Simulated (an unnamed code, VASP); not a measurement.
# KNaCl2: results and run times by method

The system is a crystal of composition KNaCl2. A run at the G₀W₀@PBE level (4 atoms, 4×4×2 k mesh) took 1.8 min in the unnamed code, on 2 threads of an Intel Xeon Platinum 8488C (Sapphire Rapids).

Cell: 4 atoms, space group P4/mmm, edges of 4.254, 4.254 and 6.012 Å, angles of 90°, 27.20 Å³ per atom. Single points, run with the unnamed code. Settings: no spin polarisation.

| Method | Basis | k mesh | Gap (eV) | Pressure (GPa) | Wall time | Hardware | Notes |
| --- | --- | --- | --- | --- | --- | --- | --- |
| PBE | PAW, 420 eV | 6×6×4 | 4.77 | 0.9 | 6.8 s | 2 threads, Intel Xeon Platinum 8488C (Sapphire Rapids) | also forces, stress and bands on a path |
| r²SCAN | PAW, 500 eV | 6×6×4 | 5.49 | 0.0 | 7.0 s | 2 threads, Intel Xeon Platinum 8488C (Sapphire Rapids) | also forces, stress and bands on a path |
| HSE06 | PAW, 420 eV | 4×4×2 | 6.11 | 0.5 | 20 s | 4 threads, Arm Neoverse N1 | also forces and stress |
| HSE06 | PAW, 420 eV | 4×4×4 | 6.11 | 0.5 | 1.8 min | 2 threads, Intel Xeon Platinum 8488C (Sapphire Rapids) | also forces, stress and bands on a path |
| PBE0 | PAW, 420 eV | 4×4×4 | 6.84 | 0.5 | 1.7 min | 2 threads, Intel Xeon Platinum 8488C (Sapphire Rapids) | also forces, stress and bands on a path |
| G₀W₀@PBE | PAW, 420 eV | 4×4×2 | 7.48 | – | 1.8 min | 2 threads, Intel Xeon Platinum 8488C (Sapphire Rapids) | 324 empty bands; screening to 120 eV; contour deformation |

No ratio to PBE is drawn for the higher levels, since the runs differ in hardware or settings. The 7.48 eV of G₀W₀@PBE is a quasiparticle gap; its starting point has 4.77 eV.

Starting cell: 4 atoms, space group P4/mmm, edges of 4.311, 4.311 and 6.092 Å, angles of 90°, 28.30 Å³ per atom. Relaxation of cell and atoms, run with the unnamed code. Settings: plane waves to 500 eV with PAW; a 6×6×4 k mesh; no spin polarisation. r²SCAN took 24 s on 2 threads of an Intel Xeon Platinum 8488C (Sapphire Rapids). Result: relaxed volume 27.20 Å³/atom, gap 5.49 eV.

Another cell: 4 atoms, space group Cmmm, edges of 4.254, 4.254 and 6.012 Å, angles of 90°, 90° and 90.9°, 27.20 Å³ per atom. Single points with forces and stress, run with VASP 6.6.1. Settings: no spin polarisation. Each run used 1 MPI rank on an AMD EPYC (Zen 5).

| Method | Basis | k mesh | Gap (eV) | Pressure (GPa) | Notes |
| --- | --- | --- | --- | --- | --- |
| PBE | PAW (Cl, K_sv, Na_pv), 500 eV | 6×6×4 | 4.76 | 0.9 |  |
| r²SCAN | PAW (Cl, K_sv, Na_pv), 550 eV | 6×6×4 | 5.50 | 0.0 |  |
| HSE06 | PAW (Cl, K_sv, Na_pv), 400 eV | 4×4×4 | 6.10 | 0.5 | also fields on a grid |

The G₀W₀@PBE run was launched with `dft run input.yaml --threads 2 --pin off --max-ram 2211MiB --backend cpu --events-out ev --progress --plain --runs-dir out`.

Each time is the wall time of a single run on a host shared with other jobs, which makes it rough. The times of the unnamed code are those of a development build of December 2026. Gaps are read on the k mesh, which can miss the band edges. Results belong to these settings; their convergence is not shown here.
